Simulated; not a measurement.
# TaSi23O48: results and run times by method

The system is a supercell of composition TaSi23O48 with a charge of +1 per cell. A run at the HSE06 level (72 atoms, 1×1×1 shifted k mesh) finished in 30 s, on one NVIDIA H100 GPU and 2 threads of an AMD EPYC 7R13 (Zen 3).

Cell: 72 atoms, edges of 9.902, 9.902 and 10.886 Å, angles of 90°, 90° and 120°, 12.84 Å³ per atom. Single points with forces, populations and analysis of states, computed with an electronic-structure code. Settings: a 1×1×1 shifted k mesh; no spin polarisation; symmetry off.

| Method | Basis | Gap (eV) | Largest force (eV/Å) | Wall time | Hardware |
| --- | --- | --- | --- | --- | --- |
| PBE | PAW, 420 eV | 4.89 | 0.249 | 6.4 s | 1 × NVIDIA H100 + 5 threads, AMD EPYC 7R13 (Zen 3) |
| r²SCAN | PAW, 500 eV | 5.39 | 0.218 | 7.7 s | 1 × NVIDIA H100 + 5 threads, AMD EPYC 7R13 (Zen 3) |
| HSE06 | PAW, 420 eV | 6.63 | 0.291 | 30 s | 1 × NVIDIA H100 + 2 threads, AMD EPYC 7R13 (Zen 3) |
| PBE0 | PAW, 420 eV | 7.42 | 0.298 | 22 s | 1 × NVIDIA H100 + 5 threads, AMD EPYC 7R13 (Zen 3) |

No ratio to PBE is drawn for r²SCAN, HSE06 or PBE0, because of different hardware or settings or a GPU on a shared host. From PBE to HSE06 the gap goes from 4.89 to 6.63 eV.

The HSE06 run was launched with `dft run in.yaml --threads 2 --pin off --max-ram 20900MiB --runs-dir r --events-out ev --progress --plain --backend cuda --devices 0, --max-vram 18GiB`.

Each time is the wall time of a single run on a shared host, where other jobs can slow it. Other jobs may have used the GPU too. The program was a development build of December 2026, and later builds may differ in speed. Gaps lie between the cell's highest filled and lowest empty level on the k mesh. The 1×1×1 mesh is coarse, and a denser one would cost more. The results hold for the settings shown, and need not be converged.
